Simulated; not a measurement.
# What HF and r²SCAN cost for CH3BrSi2

CH3BrSi2 has 7 atoms, and is taken here as neutral and with spin multiplicity 1. A run at the r²SCAN-D4/def2-SVP level (97 basis functions) took 6.6 s, on 1 thread of an AMD EPYC (Zen 3).

Neighbour distances: C–Br 1.99 Å, Si–Si 2.32 Å, Si–C 1.97 Å, C–H 1.09 Å. No bond of normal length joins CHBrSi2, H and H, which come within 0.78 Å. Single points, run with an electronic-structure code. Hardware for each run: 1 thread of an AMD EPYC (Zen 3).

| Method | Basis | Energy (hartree) | HOMO–LUMO gap (eV) | Wall time | Notes |
| --- | --- | --- | --- | --- | --- |
| r²SCAN-D4 | def2-SVP (97 functions) | −3192.26016 | 0.07 | 6.6 s | no search from other starts |
| HF | STO-3G (44 functions) | −3154.81098 | – | 0.94 s |  |

No ratio is drawn from the two times, since the runs differ in settings.

The r²SCAN-D4/def2-SVP run was launched with `dft run input.yaml --threads 1 --pin off --max-ram 2610MiB --events-out events.jsonl --progress --plain --runs-dir runs`.

Times are wall-clock times, each measured once on a shared host, where other jobs can slow it. The times of the program are those of a development build of December 2026. Unless noted, its times include a search for a lower state from other starts. The results hold for the settings shown, and need not be converged.
